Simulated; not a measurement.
# The cost of calculations on C4H4Ca

C4H4Ca has 9 atoms, and is taken here as neutral and with spin multiplicity 1. A run at the r²SCAN-D4/def2-SVP level (100 basis functions) finished in 3.9 s, on 2 threads of an Intel Xeon at 2.5 GHz (Skylake/Cascade Lake). Every run below took under ten seconds.

Neighbour distances: Ca–C 2.34 to 3.11 Å, C–C 1.35 to 1.50 Å, C–H 1.07 to 1.10 Å. Single points, computed with an electronic-structure code. Each one ran with 2 threads of an Intel Xeon at 2.5 GHz (Skylake/Cascade Lake).
- r²SCAN-D4 (def2-SVP, 100 functions; no search from other starts): 3.9 s; energy −831.94474 hartree, HOMO–LUMO gap 0.92 eV
- HF (STO-3G, 37 functions): 0.58 s; energy −821.67252 hartree

No cost ratio is given, since the runs differ in settings.

The r²SCAN-D4/def2-SVP run was launched with `dft run input.yaml --threads 2 --pin off --max-ram 4350MiB --events-out events.jsonl --progress --plain --runs-dir runs`.

Each time is the wall time of a single run on a shared host, where other jobs can slow it. The program was a development build of December 2026, and later builds may differ in speed. Unless noted, its times include a search for a lower state from other starts. The results hold for the settings shown, and need not be converged.
